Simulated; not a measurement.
# The cost of calculations on C2HBGe

C2HBGe (SMILES B1[C]2=[Ge]=[C]12) has 5 atoms, and is taken here as neutral and with spin multiplicity 3, which need not be its ground state. A run at the PBE0/def2-TZVPD level (174 basis functions) took 1.7 min, on 1 thread of an AMD EPYC (Zen 3).

Neighbour distances: Ge–C 1.94 Å, C–C 1.46 Å, B–C 1.48 Å, B–H 1.19 Å. Single point, run with an electronic-structure code. Settings: def2-TZVPD (174 functions); unrestricted. PBE0 took 1.7 min on 1 thread of an AMD EPYC (Zen 3). Result: energy −2178.08485 hartree.

Another geometry was used too. Neighbour distances: Ge–C 1.93 Å, C–C 1.49 Å, B–C 1.49 Å, B–H 1.15 Å. Single point, run with an electronic-structure code. Settings: def2-SVP (79 functions); unrestricted; no search from other starts. r²SCAN-D4 took 11 s on 1 thread of an AMD EPYC (Zen 3). Result: energy −2178.03904 hartree.

The PBE0/def2-TZVPD run was launched with `dft run input.yaml --threads 1 --pin off --max-ram 2610MiB --events-out events.jsonl --progress --plain --runs-dir runs`.

Each time is the wall time of a single run on a host shared with other jobs, which makes it rough. The times of the program are those of a development build of December 2026. Unless noted, its times include a search for a lower state from other starts. Results belong to these settings; their convergence is not shown here.
